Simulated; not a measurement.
# TiPbO3: results and run times by method

The system is a crystal of composition TiPbO3. A run at the r²SCAN level (5 atoms, 8×8×6 k mesh) took 12 s, on 1 thread of an Intel Xeon 6975P-C (Granite Rapids).

Cell: 5 atoms, space group Pmmm, edges of 3.875, 4.000 and 4.211 Å, angles of 90°, 13.05 Å³ per atom. Single points with forces and stress, computed with an electronic-structure code. Settings: an 8×8×6 k mesh; no spin polarisation. Each run used 1 thread of an Intel Xeon 6975P-C (Granite Rapids).
- PBE (plane waves to 420 eV with PAW; also populations): 6.1 s; gap 1.46 eV, pressure −5.9 GPa
- r²SCAN (plane waves to 500 eV with PAW): 12 s; gap 1.73 eV, pressure −10.2 GPa

No ratio is drawn from the two times, since the runs differ in settings.

The r²SCAN run was launched with `dft run input.yaml --threads 1 --pin off --max-ram 2560MiB --backend cpu --events-out ev --progress --plain --runs-dir out`.

Each time is the wall time of a single run on a host shared with other jobs, which makes it rough. The times of the program are those of a development build of December 2026. Gaps are read on the k mesh, which can miss the band edges. The results hold for the settings shown, and need not be converged.
